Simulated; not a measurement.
# What HF and r²SCAN cost for C5H7FSi

C5H7FSi (SMILES C#CC1CC1[SiH2]F) has 14 atoms, and is taken here as neutral and with spin multiplicity 1. A run at the r²SCAN-D4/def2-SVP level (137 basis functions) needed 1.9 s, on 4 threads of an Arm Neoverse V1.

Neighbour distances include: Si–F 1.62 Å, Si–C 1.88 Å, C–C 1.20 to 1.51 Å, Si–H 1.45 to 1.46 Å. Single points, run with an electronic-structure code. Hardware for each run: 4 threads of an Arm Neoverse V1.
- r²SCAN-D4 (def2-SVP, 137 functions; no search from other starts): 1.9 s; energy −583.53272 hartree
- HF (STO-3G, 46 functions): 0.18 s; energy −574.64858 hartree

No cost ratio is given, since the runs differ in settings.

The r²SCAN-D4/def2-SVP run was launched with `dft run input.yaml --threads 4 --pin off --max-ram 7830MiB --events-out events.jsonl --progress --plain --runs-dir runs`.

Times are wall-clock times, each measured once on a host shared with other jobs, which makes it rough. The program was a development build of December 2026, and later builds may differ in speed. Unless noted, its times include a search for a lower state from other starts. The results hold for the settings shown, and need not be converged.
